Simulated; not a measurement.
# How long does CCSD(T) take for C5H9NS2?

C5H9NS2 (SMILES CC(=S)CCC(N)=S) has 17 atoms, and is taken here as neutral and with spin multiplicity 1. A run at the CCSD(T)/def2-SVP level (165 basis functions) took 2.5 min, on 2 threads of an Arm Neoverse V1. Every run below took under five minutes.

Neighbour distances include: C–S 1.63 to 1.65 Å, C–N 1.34 Å, C–C 1.49 to 1.52 Å, N–H 1.01 Å. Single points, computed with an electronic-structure code. Hardware for each run: 2 threads of an Arm Neoverse V1.

| Method | Basis | Energy (hartree) | Correlation energy (hartree) | Wall time | Notes |
| --- | --- | --- | --- | --- | --- |
| MP2 | def2-TZVPP (396 functions) | −1045.58395 | −1.38789 | 41 s | 16 frozen orbitals |
| CCSD(T) | def2-SVP (165 functions) | −1044.87982 | −1.23489 | 2.5 min | 16 frozen orbitals |

No ratio is drawn from the two times, since the runs differ in settings.

Another geometry was used too. Neighbour distances include: C–S 1.63 to 1.64 Å, C–N 1.33 Å, C–C 1.49 to 1.55 Å, N–H 1.01 to 1.02 Å. Single point, computed with an electronic-structure code. Settings: def2-SVP (165 functions); no search from other starts. r²SCAN-D4 took 2.5 s on 4 threads of an Arm Neoverse V2. Result: energy −1046.44952 hartree.

The CCSD(T)/def2-SVP run was launched with `dft run input.yaml --threads 2 --pin off --max-ram 5220MiB --events-out events.jsonl --progress --plain --runs-dir runs`.

Times are wall-clock times, each measured once on a shared host, where other jobs can slow it. The program was a development build of December 2026, and later builds may differ in speed. Unless noted, its times include a search for a lower state from other starts. Results belong to these settings; their convergence is not shown here.
